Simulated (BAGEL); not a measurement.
# What HF and B3LYP cost for BSiH5Cl

BSiH5Cl (SMILES [BH3-][SiH2]Cl) has 8 atoms, and is taken here with a charge of −1 and with spin multiplicity 1. A run at the B3LYP/6-311+G** level (112 basis functions) finished in 10 s in BAGEL, on 1 thread of an Arm Neoverse V2. Every run below took under a minute.

Neighbour distances: Si–Cl 2.14 Å, B–Si 1.96 Å, Si–H 1.49 Å, B–H 1.22 to 1.23 Å. Single points, computed with BAGEL 1.2.2. Settings: 6-311+G** (112 functions); density fitting with qzvpp-jkfit. Hardware for each run: 1 thread of an Arm Neoverse V2.
- HF: 1.6 s; energy −776.10486 hartree, HOMO–LUMO gap 10.36 eV
- B3LYP: 10 s; energy −777.71140 hartree, HOMO–LUMO gap 6.08 eV
- PBE0: 9.6 s; energy −777.34588 hartree, HOMO–LUMO gap 6.47 eV

No ratio to HF is drawn for B3LYP or PBE0, because of a very short run.

The B3LYP run was launched with `BAGEL_NUM_THREADS=1 BAGEL calc.json > calc.out`.

Each time is the wall time of a single run on a host shared with other jobs, which makes it rough. Results belong to these settings; their convergence is not shown here.
